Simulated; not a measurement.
# How long does r²SCAN take for GaBSiHF?

GaBSiHF has 5 atoms, and is taken here as neutral and with spin multiplicity 1. A run at the r²SCAN-D4/def2-SVP level (83 basis functions) finished in 1.7 s, on 1 thread of an Intel Xeon Platinum 8375C (Ice Lake).

Neighbour distances: Ga–Si 2.55 Å, B–Si 1.87 Å, B–F 1.54 Å, B–H 1.17 Å. Single points, computed with an electronic-structure code. Each run used 1 thread of an Intel Xeon Platinum 8375C (Ice Lake).

| Method | Basis | Energy (hartree) | HOMO–LUMO gap (eV) | Wall time | Notes |
| --- | --- | --- | --- | --- | --- |
| r²SCAN-D4 | def2-SVP (83 functions) | −2339.05241 | 0.57 | 1.7 s | no search from other starts |
| HF | STO-3G (38 functions) | −2309.33663 | – | 0.97 s |  |

No ratio is drawn from the two times, since the runs differ in settings.

The r²SCAN-D4/def2-SVP run was launched with `dft run input.yaml --threads 1 --pin off --max-ram 2610MiB --events-out events.jsonl --progress --plain --runs-dir runs`.

Times are wall-clock times, each measured once on a host shared with other jobs, which makes it rough. The program was a development build of December 2026, and later builds may differ in speed. Unless noted, its times include a search for a lower state from other starts. The results hold for the settings shown, and need not be converged.
